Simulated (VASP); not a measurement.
# The cost of calculations on Y3F

The system is a crystal of composition Y3F. A run at the r²SCAN level (4 atoms, 4×4×6 k mesh) needed 6.1 min in VASP, with 1 MPI rank on an Intel Xeon 6975P-C (Granite Rapids).

Cell: 4 atoms, space group P6/mmm, edges of 6.267, 6.267 and 3.362 Å, angles of 90°, 90° and 120°, 28.58 Å³ per atom. Single points with forces, stress and bands on a path, computed with VASP 6.6.1. Settings: plane waves to 520 eV with PAW (F, Y_sv); a 4×4×6 k mesh; no spin polarisation. Each run used 1 MPI rank on an Intel Xeon 6975P-C (Granite Rapids).
- LDA: 95 s; no gap, pressure −3.8 GPa
- PBE: 99 s; no gap, pressure −0.2 GPa
- r²SCAN: 6.1 min; no gap, pressure −0.5 GPa

No ratio to PBE is drawn for r²SCAN, since the runs differ in settings.

The r²SCAN run was launched with `mpirun -np 1 vasp_std > vasp.out`.

Times are wall-clock times, each measured once on a host shared with other jobs, which makes it rough. The results hold for the settings shown, and need not be converged.
